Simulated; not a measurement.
# What HF and r²SCAN cost for CuSi2NH6O

CuSi2NH6O (SMILES [SiH3]N[SiH2][O][Cu]) has 11 atoms, and is taken here as neutral and with spin multiplicity 1. A run at the r²SCAN-D4/def2-SVP level (125 basis functions) took 3.6 s, on 2 threads of an Arm Neoverse V2. Every run below took under ten seconds.

Neighbour distances include: Cu–O 1.73 Å, Si–O 1.59 Å, Si–N 1.72 to 1.75 Å, Si–H 1.46 to 1.47 Å. Single points, computed with an electronic-structure code. Hardware for each run: 2 threads of an Arm Neoverse V2.

| Method | Basis | Energy (hartree) | HOMO–LUMO gap (eV) | Wall time | Notes |
| --- | --- | --- | --- | --- | --- |
| r²SCAN-D4 | def2-SVP (125 functions) | −2352.49017 | 2.02 | 3.6 s | no search from other starts |
| HF | STO-3G (52 functions) | −2322.72021 | – | 2.3 s |  |

No cost ratio is given, since the runs differ in settings.

The r²SCAN-D4/def2-SVP run was launched with `dft run input.yaml --threads 2 --pin off --max-ram 4350MiB --events-out events.jsonl --progress --plain --runs-dir runs`.

Times are wall-clock times, each measured once on a shared host, where other jobs can slow it. The times of the program are those of a development build of December 2026. Unless noted, its times include a search for a lower state from other starts. Results belong to these settings; their convergence is not shown here.
